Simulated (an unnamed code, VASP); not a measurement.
# Ca3PbO: results and run times by method

The system is a crystal of composition Ca3PbO. A run at the HSE06 level (5 atoms, 4×4×4 k mesh) needed 2.4 min in the unnamed code, on 4 threads of an Intel Xeon at 2.5 GHz (Skylake/Cascade Lake).

Cell: 5 atoms, space group Pm-3m, edges of 4.837 Å, angles of 90°, 22.64 Å³ per atom. Single points with forces and stress, computed with the unnamed code. Settings: no spin polarisation.

| Method | Basis | k mesh | Gap (eV) | Pressure (GPa) | Wall time | Hardware | Notes |
| --- | --- | --- | --- | --- | --- | --- | --- |
| PBE | PAW, 420 eV | 6×6×6 | none | 1.2 | 6.9 s | 4 threads, Intel Xeon at 2.5 GHz (Skylake/Cascade Lake) | also bands on a path |
| r²SCAN | PAW, 500 eV | 4×4×4 | 0.20 | 0.0 | 2.2 s | 2 threads, Intel Xeon 6975P-C (Granite Rapids) |  |
| HSE06 | PAW, 420 eV | 4×4×4 | 0.44 | 0.4 | 2.4 min | 4 threads, Intel Xeon at 2.5 GHz (Skylake/Cascade Lake) | also bands on a path |
| PBE0 | PAW, 420 eV | 4×4×4 | 1.01 | 0.3 | 2.2 min | 4 threads, Intel Xeon at 2.5 GHz (Skylake/Cascade Lake) | also bands on a path |
| PBE0 | PAW, 420 eV | 4×4×4 | 1.01 | 0.3 | 1.7 min | 1 × NVIDIA H100 + 2 threads, AMD EPYC 7R13 (Zen 3) | also bands on a path |

No ratio to PBE is drawn for the higher levels, since the runs differ in hardware or settings.

Starting cell: 5 atoms, space group Pm-3m, edges of 4.799 Å, angles of 90°, 22.10 Å³ per atom. Relaxation of cell and atoms, run with VASP 6.6.1. Settings: plane waves to 660 eV with PAW (Ca_sv, O, Pb_d); a 6×6×6 k mesh; no spin polarisation; r²SCAN+rVV10. Result: relaxed volume 22.50 Å³/atom, gap 0.17 eV.

r²SCAN+rVV10 includes a first relaxation with PBE.

The HSE06 run was launched with `dft run input.yaml --threads 4 --pin off --max-ram 9216MiB --backend cpu --events-out ev --progress --plain --runs-dir out`.

Each time is the wall time of a single run on a shared host, where other jobs can slow it. Other jobs may have used the GPU too. The unnamed code was a development build of December 2026, and later builds may differ in speed. Gaps are read on the k mesh, which can miss the band edges. The results hold for the settings shown, and need not be converged.
